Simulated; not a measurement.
# C2H4FMg at 2 levels of theory: results, times and hardware

C2H4FMg (SMILES [CH2-][CH2][Mg][F]) has 8 atoms, and is taken here with a charge of −1 and with spin multiplicity 1. A run at the r²SCAN-D4/def2-SVPD level (116 basis functions) needed 2.2 s, on 2 threads of an Arm Neoverse V1. Every run below took under ten seconds.

Neighbour distances: Mg–F 1.82 Å, Mg–C 2.33 Å, C–C 1.41 Å, C–H 1.09 Å. Single points, run with an electronic-structure code. Each one ran with 2 threads of an Arm Neoverse V1.

| Method | Basis | Energy (hartree) | Wall time | Notes |
| --- | --- | --- | --- | --- |
| r²SCAN-D4 | def2-SVPD (116 functions) | −378.25040 | 2.2 s | no search from other starts |
| HF | STO-3G (28 functions) | −371.93492 | 0.10 s |  |

No cost ratio is given, since the runs differ in settings.

The r²SCAN-D4/def2-SVPD run was launched with `dft run input.yaml --threads 2 --pin off --max-ram 4350MiB --events-out events.jsonl --progress --plain --runs-dir runs`.

Times are wall-clock times, each measured once on a host shared with other jobs, which makes it rough. The program was a development build of December 2026, and later builds may differ in speed. Unless noted, its times include a search for a lower state from other starts. Results belong to these settings; their convergence is not shown here.
